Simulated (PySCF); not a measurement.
How long does CCSD(T) take for Zn2Cl4?

Zn2Cl4 has 6 atoms, and is taken here as neutral and with spin multiplicity 1. A run at the CCSD(T)/def2-SVP level (134 basis functions) needed 4.1 min in PySCF, on 2 threads of an Intel Xeon Platinum 8375C (Ice Lake). Every run below took under five minutes.

Neighbour distances: Zn–Cl 2.11 to 2.30 Å. Single points, computed with PySCF 2.14.0. Settings: density fitting. Each run used 2 threads of an Intel Xeon Platinum 8375C (Ice Lake).

Method     Basis                       Energy (hartree)  Correlation energy (hartree)  HOMO–LUMO gap (eV)  Wall time  Notes
PBE-D4     def2-TZVPP (296 functions)  −5398.62247       –                             4.77                41 s
SVWN5      def2-TZVPP (296 functions)  −5388.23536       –                             4.62                21 s
r²SCAN-D4  def2-TZVPP (296 functions)  −5399.76619       –                             5.43                56 s
B3LYP-D4   def2-TZVPP (296 functions)  −5400.07160       –                             6.45                40 s
PBE0-D4    def2-TZVPP (296 functions)  −5398.81358       –                             7.05                40 s
ωB97M-V    def2-TZVPP (296 functions)  −5399.63233       –                             11.07               1.8 min
B2PLYP     def2-TZVPP (296 functions)  −5399.02509       –                             –                   35 s       30 frozen orbitals
MP2        def2-TZVPP (296 functions)  −5396.33461       −2.39820                      –                   14 s       30 frozen orbitals
CCSD(T)    def2-SVP (134 functions)    −5394.09558       −1.27463                      –                   4.1 min    30 frozen orbitals

On like hardware and at like settings, ωB97M-V/def2-TZVPP took about 2.6 times as long as PBE-D4/def2-TZVPP, B2PLYP/def2-TZVPP about 0.86 times and MP2/def2-TZVPP about 0.34 times. A ratio under one can come from fewer iterations or a quieter host. No ratio to PBE-D4/def2-TZVPP is drawn for CCSD(T)/def2-SVP, since the runs differ in settings.

The CCSD(T)/def2-SVP run was launched with:
    python input.py

Times are wall-clock times, each measured once on a host shared with other jobs, which makes it rough. Results belong to these settings; their convergence is not shown here.
